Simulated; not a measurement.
What PBE and CCSD(T) cost for C4F5

C4F5 has 9 atoms, and is taken here as neutral and with spin multiplicity 2. A run at the CCSD(T)/def2-SVP level (126 basis functions) finished in 20 s, on 8 threads of an AMD EPYC 9R45 (Zen 5).

Neighbour distances: C–F 1.31 to 1.35 Å, C–C 1.40 to 1.52 Å. Single points, run with an electronic-structure code. Settings: def2-SVP (126 functions); unrestricted. Hardware for each run: 8 threads of an AMD EPYC 9R45 (Zen 5).

Method   Energy (hartree)  Correlation energy (hartree)  Wall time  Notes
PBE      −650.36798        –                             0.46 s
SVWN5    −646.51718        –                             0.32 s
r²SCAN   −650.70832        –                             0.98 s
HF       −648.00787        –                             0.34 s
B3LYP    −650.99072        –                             0.62 s
PBE0-D4  −650.36717        –                             0.64 s
ωB97M-V  −650.83163        –                             2.0 s
B2PLYP   −650.46703        –                             0.88 s     9 frozen orbitals
MP2      −649.38036        −1.37249                      0.44 s     9 frozen orbitals
RPA@PBE  −649.96468        −2.05884                      0.78 s     9 frozen orbitals
CCSD(T)  −649.45692        −1.44905                      20 s       9 frozen orbitals

No ratio to PBE is drawn for the higher levels, because of different settings or searches for a lower state. ⟨S²⟩ of the unrestricted determinant reaches 0.98, against 0.75 for a pure spin state. MP2 gives 95 % of the correlation energy of CCSD(T).

The CCSD(T) run was launched with:
    dft run run.yaml --threads 8 --pin off --max-ram 17400MiB --events-out events.jsonl --progress --plain --runs-dir runs

Each time is the wall time of a single run on a shared host, where other jobs can slow it. The times of the program are those of a development build of December 2026. Unless noted, its times include a search for a lower state from other starts. The results hold for the settings shown, and need not be converged.
